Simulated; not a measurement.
# The cost of calculations on C6H11ClN2

C6H11ClN2 has 20 atoms, and is taken here with a charge of −1 and with spin multiplicity 2. A run at the PBE0-D4/def2-SVP level (185 basis functions) finished in 8.0 s, on 4 threads of an Intel Xeon 6975P-C (Granite Rapids).

Neighbour distances: C–N 1.35 to 1.45 Å, C–C 1.36 to 1.52 Å, C–H 1.08 to 1.10 Å. No bond of normal length joins C6H11N2 and Cl, which come within 2.46 Å. Single points, computed with an electronic-structure code. Settings: def2-SVP (185 functions); unrestricted; no search from other starts. Each run used 4 threads of an Intel Xeon 6975P-C (Granite Rapids).

| Method | Energy (hartree) | Wall time | Notes |
| --- | --- | --- | --- |
| PBE-D4 | −803.88517 | 3.5 s | started from an earlier run |
| PBE0-D4 | −803.95921 | 8.0 s |  |
| r²SCAN0-D4 | −804.22979 | 8.0 s | started from an earlier run |

No ratio to PBE-D4 is drawn for PBE0-D4 or r²SCAN0-D4, because of different settings or a start from an earlier run. The highest filled level lies above zero in at least one run, where the extra charge is then held only by the finite basis.

The PBE0-D4 run was launched with `dft run in.yaml --threads 4 --pin off --events-out ev --progress --plain --max-ram 4787MiB`.

Each time is the wall time of a single run on a host shared with other jobs, which makes it rough. The program was a development build of December 2026, and later builds may differ in speed. The results hold for the settings shown, and need not be converged.
